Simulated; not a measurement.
# How long does CCSDT(Q) take for SiAsH?

SiAsH has 3 atoms, and is taken here as neutral and with spin multiplicity 1. A run at the CCSDT(Q)/cc-pVTZ level (91 basis functions) finished in 63 s, on 1 thread of an Arm Neoverse V1. Every run below took under five minutes.

Neighbour distances: Si–As 2.04 Å, Si–H 1.48 Å. Single points, run with an electronic-structure code.

| Method | Basis | Energy (hartree) | Correlation energy (hartree) | Dipole (D) | Wall time | Hardware | Notes |
| --- | --- | --- | --- | --- | --- | --- | --- |
| PBE | cc-pVTZ (91 functions) | −2525.48364 | – | – | 3.2 s | 1 thread, Arm Neoverse V1 | unrestricted |
| r²SCAN | cc-pVTZ (91 functions) | −2525.92740 | – | 1.88 | 10 s | 1 thread, Arm Neoverse V1 | unrestricted; also forces |
| HF | cc-pVTZ (91 functions) | −2523.70789 | – | – | 4.7 s | 1 thread, Arm Neoverse V1 | unrestricted |
| B3LYP | cc-pVTZ (91 functions) | −2526.02594 | – | – | 4.4 s | 1 thread, Arm Neoverse V1 | unrestricted |
| PBE0 | cc-pVTZ (91 functions) | −2525.56692 | – | 1.91 | 6.0 s | 1 thread, Arm Neoverse V1 | unrestricted; also forces |
| r²SCAN0 | cc-pVTZ (91 functions) | −2525.90451 | – | – | 22 s | 1 thread, Arm Neoverse V1 | unrestricted |
| B2PLYP | cc-pVTZ (91 functions) | −2525.43502 | – | – | 13 s | 1 thread, Arm Neoverse V1 | 19 frozen orbitals; unrestricted |
| RPA@PBE | cc-pVTZ (91 functions) | −2524.09987 | −0.43139 | – | 4.3 s | 1 thread, Arm Neoverse V1 | 19 frozen orbitals; unrestricted |
| FIC-NEVPT4(SD)(10,7) | STO-3G (28 functions) | −2495.48854 | – | – | 1.2 s | 1 thread, Arm Neoverse V1 |  |
| CCSD(T) | cc-pVTZ (91 functions) | −2523.98255 | −0.28224 | – | 8.0 s | 1 thread, Arm Neoverse V1 | 19 frozen orbitals; also forces |
| CCSD(T) | def2-QZVPP (189 functions) | −2524.00416 | −0.29719 | – | 19 s | 1 thread, Arm Neoverse V1 | 19 frozen orbitals |
| CCSDT(Q) | cc-pVTZ (91 functions) | −2523.98541 | −0.28510 | – | 63 s | 1 thread, Arm Neoverse V1 | 19 frozen orbitals |
| CCSDTQ | cc-pVDZ (50 functions) | −2523.85387 | −0.23682 | – | 14 s | 1 × NVIDIA H100 + 2 threads, AMD EPYC 7R13 (Zen 3) | 19 frozen orbitals |

No ratio to PBE/cc-pVTZ is drawn for the higher levels, because of different hardware or settings or searches for a lower state. ⟨S²⟩ of the unrestricted determinant reaches 0.74, against 0.00 for a pure spin state. CCSDT(Q)/cc-pVTZ lies 2.86 millihartree below CCSD(T)/cc-pVTZ.

Another geometry was used too. Neighbour distances: Si–As 2.05 Å, Si–H 1.43 Å. The geometry need not be a minimum. Single points, computed with an electronic-structure code. Each one ran with 1 thread of an Arm Neoverse V1.

| Method | Basis | Energy (hartree) | Correlation energy (hartree) | Wall time | Notes |
| --- | --- | --- | --- | --- | --- |
| PBE | cc-pVTZ (91 functions) | −2525.48244 | – | 3.2 s | unrestricted |
| MP2 | cc-pVDZ (50 functions) | −2523.81699 | −0.20094 | 0.45 s | 19 frozen orbitals; density fitting |

No ratio is drawn from the two times, since the runs differ in settings.

The CCSDT(Q)/cc-pVTZ run was launched with `dft run in.yaml --threads 1 --pin off --events-out ev --progress --plain --max-ram 2393MiB`.

Each time is the wall time of a single run on a host shared with other jobs, which makes it rough. Other jobs may have used the GPU too. The times of the program are those of a development build of December 2026. Unless noted, its times include a search for a lower state from other starts. Results belong to these settings; their convergence is not shown here.
